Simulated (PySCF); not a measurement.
# What ωB97X-D and PBE0 cost for C8H13P

C8H13P (SMILES CC1=CCCP1C1CC1) has 22 atoms, and is taken here as neutral and with spin multiplicity 1. An NMR calculation at the PBE0/pcSseg-1 level (225 basis functions) took 50 s in PySCF, on 1 thread of an Arm Neoverse V1. Every run below took under five minutes.

Neighbour distances: C–P 1.84 to 1.87 Å, C–C 1.34 to 1.53 Å, C–H 1.09 to 1.11 Å. NMR calculations, computed with PySCF 2.14.0 (with in-house routines). Settings: pcSseg-1 (225 functions); density fitting. Each run used 1 thread of an Arm Neoverse V1.

| Method | Mean C shielding (ppm) | Mean H shielding (ppm) | HOMO–LUMO gap (eV) | Wall time | Notes |
| --- | --- | --- | --- | --- | --- |
| PBE0 | 134.7 | 29.36 | 6.55 | 50 s | continuum solvent, tetrahydrofuran |
| ωB97X-D | 134.8 | 29.61 | 10.07 | 63 s |  |

No cost ratio is given, since the runs differ in settings.

Each time is the wall time of a single run on a host shared with other jobs, which makes it rough. The results hold for the settings shown, and need not be converged.
